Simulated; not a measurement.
# Timings for C6H5NOS: r²SCAN, CCSD(T) and more

C6H5NOS (SMILES C=Cc1nc(C=O)cs1) has 14 atoms, and is taken here as neutral and with spin multiplicity 1. A run at the CCSD(T)/def2-SVP level (155 basis functions) needed 2.8 min, on 2 threads of an Intel Xeon at 2.5 GHz (Skylake/Cascade Lake). Every run below took under five minutes.

Neighbour distances include: C–S 1.71 to 1.79 Å, C–O 1.22 Å, C–N 1.31 to 1.37 Å, C–C 1.35 to 1.48 Å. Single points, computed with an electronic-structure code. Each run used 2 threads of an Intel Xeon at 2.5 GHz (Skylake/Cascade Lake).

| Method | Basis | Energy (hartree) | Correlation energy (hartree) | Wall time | Notes |
| --- | --- | --- | --- | --- | --- |
| MP2 | def2-TZVPP (360 functions) | −758.60641 | −1.54346 | 71 s | 13 frozen orbitals |
| CCSD(T) | def2-SVP (155 functions) | −757.86899 | −1.35453 | 2.8 min | 13 frozen orbitals |

No ratio is drawn from the two times, since the runs differ in settings.

Another geometry was used too. Neighbour distances include: C–S 1.70 to 1.78 Å, C–O 1.20 Å, C–N 1.28 to 1.36 Å, C–C 1.33 to 1.46 Å. Single point, run with an electronic-structure code. Settings: def2-SVP (155 functions); no search from other starts. r²SCAN-D4 took 12 s on 2 threads of an Intel Xeon at 2.5 GHz (Skylake/Cascade Lake). Result: energy −759.16524 hartree, HOMO–LUMO gap 3.25 eV.

The CCSD(T)/def2-SVP run was launched with `dft run input.yaml --threads 2 --pin off --max-ram 5220MiB --events-out events.jsonl --progress --plain --runs-dir runs`.

Times are wall-clock times, each measured once on a shared host, where other jobs can slow it. The program was a development build of December 2026, and later builds may differ in speed. Unless noted, its times include a search for a lower state from other starts. Results belong to these settings; their convergence is not shown here.
